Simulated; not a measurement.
# The cost of calculations on SrHBr

The system is a crystal of composition SrHBr. A relaxation of cell and atoms at the r²SCAN level (6 atoms, 6×6×4 k mesh) took 59 s, on 1 thread of an Arm Neoverse V1. Every run below took under five minutes.

Starting cell: 6 atoms, space group P4/nmm, edges of 4.239, 4.239 and 7.288 Å, angles of 90°, 21.83 Å³ per atom. Relaxations of cell and atoms, run with an electronic-structure code. Settings: a 6×6×4 k mesh; no spin polarisation.

| Method | Basis | Relaxed volume (Å³/atom) | Gap (eV) | Wall time | Hardware |
| --- | --- | --- | --- | --- | --- |
| PBE | PAW, 420 eV | 22.21 | 3.82 | 28 s | 1 thread, Arm Neoverse V2 |
| r²SCAN | PAW, 500 eV | 21.76 | 4.25 | 59 s | 1 thread, Arm Neoverse V1 |

No cost ratio is given, since the runs differ in hardware and settings.

The r²SCAN run was launched with `dft run input.yaml --threads 1 --pin off --max-ram 2560MiB --backend cpu --events-out ev --progress --plain --runs-dir out`.

Each time is the wall time of a single run on a shared host, where other jobs can slow it. The times of the program are those of a development build of December 2026. Gaps are read on the k mesh, which can miss the band edges. Results belong to these settings; their convergence is not shown here.
